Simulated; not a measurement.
# C2H5BeBr at 2 levels of theory: results, times and hardware

C2H5BeBr has 9 atoms, and is taken here as neutral and with spin multiplicity 1. A run at the r²SCAN-D4/def2-SVP level (94 basis functions) needed 1.5 s, on 2 threads of an Arm Neoverse V2. Every run below took under ten seconds.

Neighbour distances include: C–Br 2.00 Å, Be–Br 2.23 Å, C–C 1.51 Å, Be–C 1.75 Å. Single points, run with an electronic-structure code. Each run used 2 threads of an Arm Neoverse V2.

| Method | Basis | Energy (hartree) | Wall time | Notes |
| --- | --- | --- | --- | --- |
| r²SCAN-D4 | def2-SVP (94 functions) | −2667.63876 | 1.5 s | no search from other starts |
| HF | STO-3G (38 functions) | −2636.83260 | 0.14 s |  |

No ratio is drawn from the two times, since the runs differ in settings.

The r²SCAN-D4/def2-SVP run was launched with `dft run input.yaml --threads 2 --pin off --max-ram 4350MiB --events-out events.jsonl --progress --plain --runs-dir runs`.

Each time is the wall time of a single run on a host shared with other jobs, which makes it rough. The program was a development build of December 2026, and later builds may differ in speed. Unless noted, its times include a search for a lower state from other starts. Results belong to these settings; their convergence is not shown here.
